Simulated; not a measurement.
# The cost of calculations on C3H5NOSSi

C3H5NOSSi (SMILES [SiH3]Oc1ccns1) has 12 atoms, and is taken here as neutral and with spin multiplicity 1. A run at the CCSD(T)/def2-SVP level (131 basis functions) needed 15 s, on 4 threads of an Arm Neoverse V1.

Neighbour distances include: N–S 1.67 Å, C–S 1.74 Å, Si–O 1.70 Å, C–O 1.34 Å. Single points, run with an electronic-structure code. Each one ran with 4 threads of an Arm Neoverse V1.
- MP2 (def2-TZVPP, 309 functions; 15 frozen orbitals): 7.8 s; energy −933.61118 hartree, correlation energy −1.20022 hartree
- CCSD(T) (def2-SVP, 131 functions; 15 frozen orbitals): 15 s; energy −932.92007 hartree, correlation energy −1.04800 hartree

No ratio is drawn from the two times, since the runs differ in settings.

Another geometry was used too. Neighbour distances include: N–S 1.64 Å, C–S 1.74 Å, Si–O 1.64 Å, C–O 1.32 Å. Single point, run with an electronic-structure code. Settings: def2-SVP (131 functions); no search from other starts. r²SCAN-D4 took 1.7 s on 4 threads of an Arm Neoverse V1. Result: energy −934.39587 hartree.

The CCSD(T)/def2-SVP run was launched with `dft run input.yaml --threads 4 --pin off --max-ram 7830MiB --events-out events.jsonl --progress --plain --runs-dir runs`.

Times are wall-clock times, each measured once on a shared host, where other jobs can slow it. The program was a development build of December 2026, and later builds may differ in speed. Unless noted, its times include a search for a lower state from other starts. The results hold for the settings shown, and need not be converged.
